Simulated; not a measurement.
Timings for Si47C47Te: PBE, HSE06 and more

The system is a supercell of composition Si47C47Te with a charge of +2 per cell. A run at the HSE06 level (95 atoms, 1×1×1 shifted k mesh) finished in 88 s, on 8 threads of an Intel Xeon 6975P-C (Granite Rapids), building on an earlier run. Every run below took under five minutes.

Cell: 95 atoms, edges of 10.718, 10.718 and 10.129 Å, angles of 90°, 90° and 120°, 10.61 Å³ per atom. Single points with forces, computed with an electronic-structure code. Settings: no spin polarisation. Hardware for each run: 8 threads of an Intel Xeon 6975P-C (Granite Rapids).

Method  Basis                         k mesh         Gap (eV)  Largest force (eV/Å)  Wall time  Notes
PBE     PAW (an earlier set), 420 eV  2×2×2 shifted  1.13      0.097                 16 s       started from an earlier run; also populations and analysis of states
r²SCAN  PAW (an earlier set), 500 eV  1×1×1 shifted  1.44      0.430                 7.8 s
HSE06   PAW (an earlier set), 420 eV  1×1×1 shifted  1.91      0.703                 88 s       started from an earlier run; also populations and analysis of states

No ratio to PBE is drawn for r²SCAN or HSE06, since the runs differ in settings.

The HSE06 run was launched with:
    dft run input.yaml --threads 8 --pin off --max-ram 18841MiB --backend cpu --events-out ev --progress --plain --runs-dir out

Times are wall-clock times, each measured once on a shared host, where other jobs can slow it. The program was a development build of December 2026, and later builds may differ in speed. Gaps lie between the cell's highest filled and lowest empty level on the k mesh. Results belong to these settings; their convergence is not shown here.
